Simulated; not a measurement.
# Timings for SiHOCl2: PBE, CCSD(T) and more

SiHOCl2 has 5 atoms, and is taken here with a charge of +1 and with spin multiplicity 1. A run at the CCSD(T)/def2-TZVPP level (171 basis functions) took 35 s, on 2 threads of an Arm Neoverse V2. Every run below took under a minute.

Neighbour distances: Cl–Cl 2.27 Å, Si–Cl 1.98 Å, O–Cl 1.71 Å, O–H 0.98 Å. Single points, computed with an electronic-structure code. Settings: def2-TZVPP (171 functions). Each run used 2 threads of an Arm Neoverse V2.
- PBE-D4: 2.6 s; energy −1284.70993 hartree
- r²SCAN-D4: 4.8 s; energy −1285.15745 hartree
- B3LYP-D4: 2.8 s; energy −1285.33127 hartree
- PBE0-D4: 2.2 s; energy −1284.77067 hartree, HOMO–LUMO gap 2.67 eV
- ωB97M-V: 8.0 s; energy −1285.17893 hartree
- CCSD(T) (16 frozen orbitals): 35 s; energy −1283.71610 hartree, correlation energy −0.84250 hartree

On like hardware and at like settings, r²SCAN-D4 took about 1.9 times as long as PBE-D4, ωB97M-V about 3.1 times and CCSD(T) about 14 times.

The CCSD(T) run was launched with `dft run in.yaml --threads 2 --pin off --events-out ev --progress --plain --max-ram 4352MiB`.

Each time is the wall time of a single run on a shared host, where other jobs can slow it. The program was a development build of December 2026, and later builds may differ in speed. Unless noted, its times include a search for a lower state from other starts. The results hold for the settings shown, and need not be converged.
